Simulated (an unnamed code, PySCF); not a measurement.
# CH5AlClN: results and run times by method

CH5AlClN has 9 atoms, and is taken here as neutral and with spin multiplicity 1. A run at the CCSD(T)/def2-TZVPP level (216 basis functions) needed 10 s in the unnamed code, on 8 threads of an Intel Xeon 6975P-C (Granite Rapids).

Neighbour distances include: Al–Cl 2.11 Å, Al–N 1.76 Å, Al–C 1.94 Å, N–H 1.01 Å. The geometry need not be a minimum. Single points, run with the unnamed code. Each one ran with 8 threads of an Intel Xeon 6975P-C (Granite Rapids).

| Method | Basis | Energy (hartree) | Correlation energy (hartree) | HOMO–LUMO gap (eV) | Wall time | Notes |
| --- | --- | --- | --- | --- | --- | --- |
| BLYP-D4 | def2-TZVPP (216 functions) | −798.65482 | – | – | 0.65 s |  |
| PBE-D4 | def2-TZVPP (216 functions) | −798.23727 | – | – | 0.85 s |  |
| B97M-V | def2-TZVPP (216 functions) | −798.50241 | – | – | 1.6 s |  |
| r²SCAN-D4 | def2-TZVPP (216 functions) | −798.57618 | – | – | 1.0 s |  |
| B3LYP-D4 | def2-TZVPP (216 functions) | −798.74030 | – | – | 1.0 s |  |
| PBE0-D4 | def2-TZVPP (216 functions) | −798.31003 | – | 7.59 | 0.75 s |  |
| ωB97M-V | def2-TZVPP (216 functions) | −798.60116 | – | – | 1.9 s |  |
| B2PLYP | def2-TZVPP (216 functions) | −798.35971 | – | – | 1.2 s | 12 frozen orbitals |
| MP2 | def2-QZVPP (404 functions) | −797.57634 | −0.71205 | – | 5.5 s | 12 frozen orbitals |
| RPA@PBE | def2-TZVPP (216 functions) | −797.89267 | −1.09479 | – | 1.8 s | 12 frozen orbitals |
| CCSD(T) | def2-TZVPP (216 functions) | −797.56761 | −0.72815 | – | 10 s | 12 frozen orbitals |

With matching settings and hardware, B2PLYP/def2-TZVPP took about 0.76 times as long as B97M-V/def2-TZVPP, RPA@PBE/def2-TZVPP about 1.1 times and CCSD(T)/def2-TZVPP about 6.1 times. A ratio under one can come from fewer iterations or a quieter host. No ratio to B97M-V/def2-TZVPP is drawn for PBE0-D4/def2-TZVPP or MP2/def2-QZVPP, because of different settings or a very short run.

Neighbour distances include: Al–Cl 2.11 Å, Al–N 1.76 Å, Al–C 1.94 Å, N–H 1.01 Å. Single points with forces, computed with PySCF 2.14.0. Each one ran with 1 thread of an Intel Xeon at 2.5 GHz (Skylake/Cascade Lake).

| Method | Basis | Energy (hartree) | Correlation energy (hartree) | HOMO–LUMO gap (eV) | Dipole (D) | Notes |
| --- | --- | --- | --- | --- | --- | --- |
| PBE | def2-TZVP (166 functions) | −798.22791 | – | 5.40 | 2.32 |  |
| r²SCAN | def2-SVP (89 functions) | −798.21464 | – | 6.21 | 2.49 |  |
| HF | def2-SVP (89 functions) | −796.48266 | – | 13.96 | 2.47 |  |
| PBE0 | def2-SVP (89 functions) | −797.94586 | – | 7.73 | 2.46 |  |
| MP2 | 3-21G (54 functions) | −793.00265 | −0.27284 | – | – | 12 frozen orbitals |

Neighbour distances at the start include: Al–Cl 2.11 Å, Al–N 1.89 Å, Al–C 1.93 Å, N–H 1.01 Å. Geometry optimisation, computed with the unnamed code. Settings: def2-TZVP (166 functions). PBE0-D4 took 34 s on one NVIDIA H100 GPU and 4 threads of an AMD EPYC 7R13 (Zen 3). Result: energy −798.30689 hartree, dipole 2.35 D.

Neighbour distances include: Al–Cl 2.11 Å, Al–N 1.76 Å, Al–C 1.94 Å, N–H 1.01 Å. The geometry need not be a minimum. Single points, run with the unnamed code. Settings: def2-TZVPP (216 functions).

| Method | Energy (hartree) | Correlation energy (hartree) | Wall time | Hardware | Notes |
| --- | --- | --- | --- | --- | --- |
| PBE-D4 | −798.23728 | – | 1.4 s | 4 threads, AMD EPYC 7R13 (Zen 3) |  |
| CCSD(T) | −797.56761 | −0.72816 | 7.5 s | 1 × NVIDIA H100 + 4 threads, AMD EPYC 7R13 (Zen 3) | 12 frozen orbitals |

No ratio is drawn from the two times, since the runs differ in hardware.

The CCSD(T)/def2-TZVPP (CPU) run was launched with `dft run in.yaml --threads 8 --pin off --events-out ev --progress --plain --max-ram 19148MiB`.

Each time is the wall time of a single run on a host shared with other jobs, which makes it rough. Other jobs may have used the GPU too. The times of the unnamed code are those of a development build of December 2026. Unless noted, its times include a search for a lower state from other starts. Results belong to these settings; their convergence is not shown here.
